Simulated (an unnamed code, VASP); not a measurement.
# BaAuBi at 2 levels of theory: results, times and hardware

The system is a crystal of composition BaAuBi. A run at the HSE06 level (6 atoms, 3×3×1 k mesh) needed 22 min in VASP, with 1 MPI rank on an Intel Xeon Platinum 8488C (Sapphire Rapids).

Starting cell: 6 atoms, space group P6_3/mmc, edges of 4.875, 4.875 and 9.249 Å, angles of 90°, 90° and 60°, 31.72 Å³ per atom. Relaxation of cell and atoms, run with the unnamed code. Further output: DOS, Bader charges, populations and fields on a grid. Settings: plane waves to 500 eV with PAW; a 6×6×3 k mesh; no spin polarisation; started from an earlier run; r²SCAN. Result: relaxed volume 32.67 Å³/atom, no gap.

Another cell: 6 atoms, space group P6_3/mmc, edges of 4.924, 4.924 and 9.312 Å, angles of 90°, 90° and 60°, 32.59 Å³ per atom. Single point with forces and stress, run with VASP 6.6.1. Settings: plane waves to 400 eV with PAW (Au, Ba_sv, Bi_d); a 3×3×1 k mesh; no spin polarisation. HSE06 took 22 min with 1 MPI rank on an Intel Xeon Platinum 8488C (Sapphire Rapids). Result: no gap, pressure 11.3 GPa.

The time of HSE06 includes a first step with PBE, which took 20 s. A busy host probably lengthened the run of HSE06.

Each step of the HSE06 run was launched with `mpirun -np 1 vasp_std > vasp.out`.

Each time is the wall time of a single run on a host shared with other jobs, which makes it rough. The 3×3×1 mesh is coarse, and a denser one would cost more. Results belong to these settings; their convergence is not shown here.
